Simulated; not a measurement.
# How long does CCSDT(Q) take for CH2Zr?

CH2Zr has 4 atoms, and is taken here with a charge of +1 and with spin multiplicity 4, which need not be its ground state. A run at the CCSDT(Q)/def2-TZVPP level (115 basis functions) finished in 46 s, on one NVIDIA H100 GPU and 2 threads of an AMD EPYC 7R13 (Zen 3). Every run below took under ten minutes.

Neighbour distances: Zr–C 1.96 Å, C–H 1.09 Å. Single points, computed with an electronic-structure code. Settings: core potential.

| Method | Basis | Energy (hartree) | Correlation energy (hartree) | Wall time | Hardware | Notes |
| --- | --- | --- | --- | --- | --- | --- |
| PBE | def2-SVP (55 functions) | −85.84857 | – | 28 s | 1 thread, Arm Neoverse V1 | unrestricted |
| B97M-V | def2-SVP (55 functions) | −85.90829 | – | 1.7 min | 1 thread, Arm Neoverse V1 | unrestricted |
| r²SCAN | def2-SVP (55 functions) | −85.89684 | – | 1.7 min | 1 thread, Arm Neoverse V1 | unrestricted; also forces |
| HF | def2-SVP (55 functions) | −85.18619 | – | 4.4 s | 1 thread, Arm Neoverse V1 | unrestricted |
| B3LYP | def2-SVP (55 functions) | −85.91397 | – | 29 s | 1 thread, Arm Neoverse V1 | unrestricted |
| ωB97M-V | def2-SVP (55 functions) | −85.78233 | – | 7.5 min | 1 thread, Arm Neoverse V1 | unrestricted; also forces |
| ωB97X-V | def2-SVP (55 functions) | −85.84200 | – | 4.3 min | 1 thread, Arm Neoverse V1 | unrestricted |
| B2PLYP | def2-SVP (55 functions) | −85.68867 | – | 79 s | 1 thread, Arm Neoverse V1 | 5 frozen orbitals; unrestricted |
| RPA@PBE | def2-SVP (55 functions) | −85.47519 | −0.30929 | 47 s | 1 thread, Arm Neoverse V1 | 5 frozen orbitals; unrestricted |
| SC-NEVPT2(9,11) | def2-SVP (55 functions) | −85.34172 | – | 3.7 min | 1 thread, Arm Neoverse V1 | frozen core; restricted open-shell |
| CCSD | def2-SVP (55 functions) | −85.35920 | −0.17302 | 35 s | 1 thread, Arm Neoverse V1 | 5 frozen orbitals; unrestricted |
| CCSD(T) | def2-TZVPP (115 functions) | −85.46059 | −0.21479 | 26 s | 1 × NVIDIA H100 + 2 threads, AMD EPYC 7R13 (Zen 3) | 5 frozen orbitals; unrestricted; also forces |
| CCSDT(Q) | def2-TZVPP (115 functions) | −85.46182 | −0.21602 | 46 s | 1 × NVIDIA H100 + 2 threads, AMD EPYC 7R13 (Zen 3) | 5 frozen orbitals; unrestricted |

No ratio to PBE/def2-SVP is drawn for the higher levels, because of different hardware or settings or searches for a lower state. CCSDT(Q)/def2-TZVPP lies 1.23 millihartree below CCSD(T)/def2-TZVPP. A busy host probably lengthened the run of CCSD(T)/def2-TZVPP.

The CCSDT(Q)/def2-TZVPP run was launched with `dft run in.yaml --threads 2 --pin off --events-out ev --progress --plain --max-ram 24576MiB --backend cuda --devices 0, --max-vram 18GiB`.

Times are wall-clock times, each measured once on a shared host, where other jobs can slow it. Other jobs may have used the GPU too. The program was a development build of December 2026, and later builds may differ in speed. Unless noted, its times include a search for a lower state from other starts. The results hold for the settings shown, and need not be converged.
